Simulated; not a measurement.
# The cost of calculations on C2H6MgO

C2H6MgO has 10 atoms, and is taken here as neutral and with spin multiplicity 3, which need not be its ground state. A run at the PBE0-D4/def2-TZVP level (161 basis functions) took 17 s, on 4 threads of an Arm Neoverse V1.

Neighbour distances: Mg–O 1.79 Å, Mg–C 2.09 Å, C–O 1.38 Å, C–H 1.11 to 1.12 Å. Single points, run with an electronic-structure code. Settings: def2-TZVP (161 functions); unrestricted; no search from other starts. Hardware for each run: 4 threads of an Arm Neoverse V1.
- PBE-D4 (started from an earlier run): 6.0 s; energy −354.74026 hartree
- r²SCAN-D4 (started from an earlier run): 14 s; energy −354.93575 hartree
- PBE0-D4: 17 s; energy −354.75406 hartree

No ratio to PBE-D4 is drawn for r²SCAN-D4 or PBE0-D4, because of different settings or a start from an earlier run.

The PBE0-D4 run was launched with `dft run in.yaml --threads 4 --pin off --events-out ev --progress --plain --max-ram 3916MiB`.

Times are wall-clock times, each measured once on a host shared with other jobs, which makes it rough. The program was a development build of December 2026, and later builds may differ in speed. Results belong to these settings; their convergence is not shown here.
